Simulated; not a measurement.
The cost of calculations on GaPHO

GaPHO has 4 atoms, and is taken here as neutral and with spin multiplicity 6, which need not be its ground state. A run at the CCSDT(Q)/cc-pVDZ level (64 basis functions) finished in 2.2 min, on 1 thread of an Arm Neoverse V2.

Neighbour distances: Ga–O 1.81 Å, P–O 1.60 Å, Ga–H 1.61 Å. Single points, computed with an electronic-structure code. Settings: cc-pVDZ (64 functions). Hardware for each run: 1 thread of an Arm Neoverse V2.

Method    Energy (hartree)  Correlation energy (hartree)  Dipole (D)  Wall time  Notes
PBE       −2341.19886       –                             –           18 s       unrestricted
revPBE    −2341.50018       –                             –           18 s       unrestricted
r²SCAN    −2341.65911       –                             1.51        29 s       unrestricted; also forces
HF        −2339.19018       –                             –           4.0 s      unrestricted
B3LYP     −2341.78781       –                             –           5.5 s      unrestricted
r²SCAN0   −2341.61584       –                             –           13 s       unrestricted
ωB97M-V   −2341.56566       –                             1.64        23 s       unrestricted; also forces
B2PLYP    −2341.11082       –                             –           7.0 s      20 frozen orbitals; unrestricted
MP2       −2339.47650       −0.29547                      –           11 s       20 frozen orbitals; restricted open-shell
RPA@PBE   −2339.65067       −0.51703                      –           24 s       20 frozen orbitals; unrestricted
CCSD(T)   −2339.51005       −0.31987                      –           39 s       20 frozen orbitals; unrestricted; also forces
BCCD(T)   −2339.51031       −0.32014                      –           35 s       20 frozen orbitals; unrestricted
CCSDT(Q)  −2339.51278       −0.32259                      –           2.2 min    20 frozen orbitals; unrestricted

No ratio to PBE is drawn for the higher levels, because of different settings or searches for a lower state. CCSDT(Q) lies 2.73 millihartree below CCSD(T). The T1 diagnostic reaches 0.051, so coupled cluster is less dependable here than usual.

The CCSDT(Q) run was launched with:
    dft run in.yaml --threads 1 --pin off --events-out ev --progress --plain --max-ram 2393MiB

Each time is the wall time of a single run on a host shared with other jobs, which makes it rough. The program was a development build of December 2026, and later builds may differ in speed. Unless noted, its times include a search for a lower state from other starts. Results belong to these settings; their convergence is not shown here.
